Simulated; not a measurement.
# The cost of calculations on In3N3

In3N3 has 6 atoms, and is taken here with a charge of −1 and with spin multiplicity 2. A run at the RPA@PBE/def2-TZVPD level (279 basis functions) finished in 25 s, on 4 threads of an Arm Neoverse V2, building on an earlier run.

Neighbour distances: In–In 3.02 to 3.07 Å, In–N 2.06 to 2.25 Å. Single points, computed with an electronic-structure code. Settings: def2-TZVPD (279 functions); unrestricted; no search from other starts; core potential; started from an earlier run. Each one ran with 4 threads of an Arm Neoverse V2.

| Method | Energy (hartree) | Correlation energy (hartree) | Wall time | Notes |
| --- | --- | --- | --- | --- |
| PBE-D4 | −734.50775 | – | 12 s | also forces |
| r²SCAN-D4 | −734.79071 | – | 51 s |  |
| PBE0-D4 | −734.45614 | – | 80 s |  |
| PBE-QIDH | −733.79567 | – | 41 s | 15 frozen orbitals |
| MP2 | −732.29108 | −1.36219 | 29 s | 15 frozen orbitals |
| RPA@PBE | −732.89543 | −2.16691 | 25 s | 15 frozen orbitals |

No ratio to PBE-D4 is drawn for the higher levels, since the runs differ in settings. ⟨S²⟩ of the unrestricted determinant reaches 2.57, against 0.75 for a pure spin state.

The RPA@PBE run was launched with `dft run in.yaml --threads 4 --pin off --events-out ev --progress --plain --max-ram 4787MiB`.

Each time is the wall time of a single run on a shared host, where other jobs can slow it. The times of the program are those of a development build of December 2026. Results belong to these settings; their convergence is not shown here.
